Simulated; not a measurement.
# How long does HSE06 take for NaSi47C47?

The system is a supercell of composition NaSi47C47. A run at the HSE06 level (95 atoms, 1×1×1 shifted k mesh) needed 68 s, on one NVIDIA H100 GPU and 5 threads of an AMD EPYC 7R13 (Zen 3), building on an earlier run. Every run below took under five minutes.

Cell: 95 atoms, edges of 10.718, 10.718 and 10.129 Å, angles of 90°, 90° and 120°, 10.61 Å³ per atom. Single points with forces, computed with an electronic-structure code. Settings: a 1×1×1 shifted k mesh; spin-polarised; total moment held. Hardware for each run: one NVIDIA H100 GPU and 5 threads of an AMD EPYC 7R13 (Zen 3).

| Method | Basis | Gap (eV) | Largest force (eV/Å) | Net moment (μB) | Wall time | Notes |
| --- | --- | --- | --- | --- | --- | --- |
| PBE | PAW (an earlier set), 420 eV | 0.08 | 0.028 | 1.00 | 19 s | started from an earlier run |
| r²SCAN | PAW (an earlier set), 500 eV | 0.26 | 0.285 | 1.00 | 34 s |  |
| HSE06 | PAW (an earlier set), 420 eV | – | 0.470 | – | 68 s | started from an earlier run; also populations, field gradients and analysis of states |

No ratio to PBE is drawn for r²SCAN or HSE06, since the runs differ in settings. At one k point in this cell, the results of HSE06 may be off. A busy host probably lengthened the runs of PBE and r²SCAN.

Times are wall-clock times, each measured once on a shared host, where other jobs can slow it. Other jobs may have used the GPU too. The times of the program are those of a development build of December 2026. With spin, its times can include a search for a lower state. Gaps lie between the cell's highest filled and lowest empty level on the k mesh. The results hold for the settings shown, and need not be converged.
